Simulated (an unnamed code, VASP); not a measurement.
# The cost of calculations on Rb2PdC2

The system is a crystal of composition Rb2PdC2. A relaxation of cell and atoms at the r²SCAN+rVV10 level (5 atoms, 10×10×10 k mesh) needed 89 s in the unnamed code, on 2 threads of an AMD EPYC 7R13 (Zen 3).

Starting cell: 5 atoms, space group R-3m, edges of 10.648 Å, angles of 15.4°, 14.92 Å³ per atom. Relaxation of cell and atoms, computed with the unnamed code. Settings: plane waves to 500 eV with PAW; a 10×10×10 k mesh; no spin polarisation. r²SCAN+rVV10 took 89 s on 2 threads of an AMD EPYC 7R13 (Zen 3). Result: relaxed volume 15.22 Å³/atom, no gap.

The cell is the same as at the start above. Single point with forces, stress and fields on a grid, computed with VASP 6.6.1. Settings: plane waves to 600 eV with PAW (C, Pd, Rb_sv); a 6×6×6 k mesh; no spin polarisation; PBEsol. Result: no gap, pressure 0.6 GPa, largest force 0.006 eV/Å.

The r²SCAN+rVV10 run was launched with `dft run input.yaml --threads 2 --pin off --max-ram 29491MiB --backend cpu --events-out ev --progress --plain --runs-dir out`.

Times are wall-clock times, each measured once on a shared host, where other jobs can slow it. The times of the unnamed code are those of a development build of December 2026. Results belong to these settings; their convergence is not shown here.
